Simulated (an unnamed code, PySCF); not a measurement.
# C4H9OP at 4 levels of theory: results, times and hardware

C4H9OP (SMILES C=CC[PH](C)=O) has 15 atoms, and is taken here as neutral and with spin multiplicity 1. A run at the CCSD(T)/def2-SVP level (133 basis functions) finished in 17 s in the unnamed code, on 4 threads of an Arm Neoverse V1.

Neighbour distances include: P–O 1.50 Å, C–P 1.83 to 1.85 Å, C–C 1.34 to 1.50 Å, P–H 1.43 Å. Single points, run with the unnamed code. Each run used 4 threads of an Arm Neoverse V1.

| Method | Basis | Energy (hartree) | Correlation energy (hartree) | Wall time | Notes |
| --- | --- | --- | --- | --- | --- |
| MP2 | def2-TZVPP (323 functions) | −573.50190 | −1.07155 | 6.9 s | 10 frozen orbitals |
| CCSD(T) | def2-SVP (133 functions) | −572.97730 | −0.95637 | 17 s | 10 frozen orbitals |

No ratio is drawn from the two times, since the runs differ in settings.

Another geometry was used too. Neighbour distances include: P–O 1.52 Å, C–P 1.79 to 1.84 Å, C–C 1.40 to 1.42 Å, P–H 1.36 Å. TDDFT calculation with polarisability, computed with PySCF 2.14.0 (with in-house routines). Settings: def2-SVPD (199 functions); density fitting; CAM-B3LYP (5 singlets and 2 triplets). Result: lowest singlet excitation 5.90 eV, HOMO–LUMO gap 8.68 eV.

Another geometry was used too. Neighbour distances include: P–O 1.46 Å, C–P 1.82 to 1.84 Å, C–C 1.32 to 1.49 Å, P–H 1.40 Å. Single point, run with the unnamed code. Settings: def2-SVP (133 functions); no search from other starts. r²SCAN-D4 took 1.6 s on 4 threads of an Arm Neoverse V1. Result: energy −573.96584 hartree.

The CCSD(T)/def2-SVP run was launched with `dft run input.yaml --threads 4 --pin off --max-ram 7830MiB --events-out events.jsonl --progress --plain --runs-dir runs`.

Times are wall-clock times, each measured once on a shared host, where other jobs can slow it. The unnamed code was a development build of December 2026, and later builds may differ in speed. Unless noted, its times include a search for a lower state from other starts. Results belong to these settings; their convergence is not shown here.
